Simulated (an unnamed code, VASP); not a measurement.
# RuAg: results and run times by method

The system is a crystal of composition RuAg. A run at the r²SCAN level (4 atoms, 8×8×9 k mesh) finished in 3.7 min in VASP, with 1 MPI rank on an Intel Xeon.

Starting cell: 2 atoms, space group P4/mmm, edges of 3.434, 3.434 and 3.218 Å, angles of 90°, 18.98 Å³ per atom. Relaxation of cell and atoms, run with the unnamed code. Settings: plane waves to 420 eV with PAW; a 6×6×6 k mesh; no spin polarisation; PBE. Result: relaxed volume 18.14 Å³/atom, no gap.

Another cell: 4 atoms, space group P4/mmm, edges of 4.179, 4.179 and 3.949 Å, angles of 90°, 17.24 Å³ per atom. Single point with forces and stress, computed with VASP 6.6.1. Settings: plane waves to 550 eV with PAW (Ag, Ru_pv); an 8×8×9 k mesh; no spin polarisation. r²SCAN took 3.7 min with 1 MPI rank on an Intel Xeon. Result: no gap, pressure −16.8 GPa.

The time of r²SCAN includes a first step with PBE, which took 52 s.

Each step of the r²SCAN run was launched with `mpirun -np 1 vasp_std > vasp.out`.

Each time is the wall time of a single run on a host shared with other jobs, which makes it rough. The unnamed code was a development build of December 2026. Results belong to these settings; their convergence is not shown here.
